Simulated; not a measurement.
# Cu2Se at 8 levels of theory: results, times and hardware

Cu2Se has 3 atoms, and is taken here with a charge of +1 and with spin multiplicity 2. A run at the CCSD(T)/def2-TZVP level (138 basis functions) needed 15 s, on 4 threads of an Arm Neoverse V2, building on an earlier run. Every run below took under a minute.

Neighbour distances: Cu–Se 2.22 Å, Cu–Cu 2.69 Å. Single points, run with an electronic-structure code. Settings: def2-TZVP (138 functions); unrestricted; no search from other starts; started from an earlier run. Hardware for each run: 4 threads of an Arm Neoverse V2.

| Method | Energy (hartree) | Correlation energy (hartree) | Wall time | Notes |
| --- | --- | --- | --- | --- |
| PBE-D4 | −5681.54854 | – | 2.7 s | also forces |
| r²SCAN-D4 | −5682.34755 | – | 5.5 s |  |
| HF | −5677.54001 | – | 2.7 s |  |
| B3LYP-D4 | −5682.51807 | – | 3.6 s |  |
| PBE0-D4 | −5681.61376 | – | 3.8 s |  |
| ωB97M-V | −5682.07192 | – | 12 s |  |
| RPA@PBE | −5678.81400 | −1.40861 | 3.8 s | 27 frozen orbitals |
| CCSD(T) | −5678.54531 | −1.00530 | 15 s | 27 frozen orbitals |

No ratio to PBE-D4 is drawn for the higher levels, since the runs differ in settings.

The CCSD(T) run was launched with `dft run in.yaml --threads 4 --pin off --events-out ev --progress --plain --max-ram 3916MiB`.

Each time is the wall time of a single run on a shared host, where other jobs can slow it. The program was a development build of December 2026, and later builds may differ in speed. The results hold for the settings shown, and need not be converged.
